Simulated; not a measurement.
What HF and r²SCAN cost for SiNH3OClF

SiNH3OClF (SMILES Cl.[H]N=[Si](O)F) has 8 atoms, and is taken here as neutral and with spin multiplicity 1. A run at the r²SCAN-D4/def2-SVP level (93 basis functions) needed 2.4 s, on 1 thread of an Intel Xeon Platinum 8259CL (Cascade Lake).

Neighbour distances include: Si–F 1.60 Å, Si–O 1.60 Å, Si–N 1.61 Å, Cl–H 1.28 Å. No bond of normal length joins HCl and SiNH2OF, which come within 2.29 Å. Single points, run with an electronic-structure code. Each run used 1 thread of an Intel Xeon Platinum 8259CL (Cascade Lake).

Method     Basis                    Energy (hartree)  HOMO–LUMO gap (eV)  Wall time  Notes
r²SCAN-D4  def2-SVP (93 functions)  −980.80459        5.03                2.4 s      no search from other starts
HF         STO-3G (36 functions)    −967.45194        –                   0.34 s

No ratio is drawn from the two times, since the runs differ in settings.

The r²SCAN-D4/def2-SVP run was launched with:
    dft run input.yaml --threads 1 --pin off --max-ram 2610MiB --events-out events.jsonl --progress --plain --runs-dir runs

Times are wall-clock times, each measured once on a host shared with other jobs, which makes it rough. The program was a development build of December 2026, and later builds may differ in speed. Unless noted, its times include a search for a lower state from other starts. The results hold for the settings shown, and need not be converged.
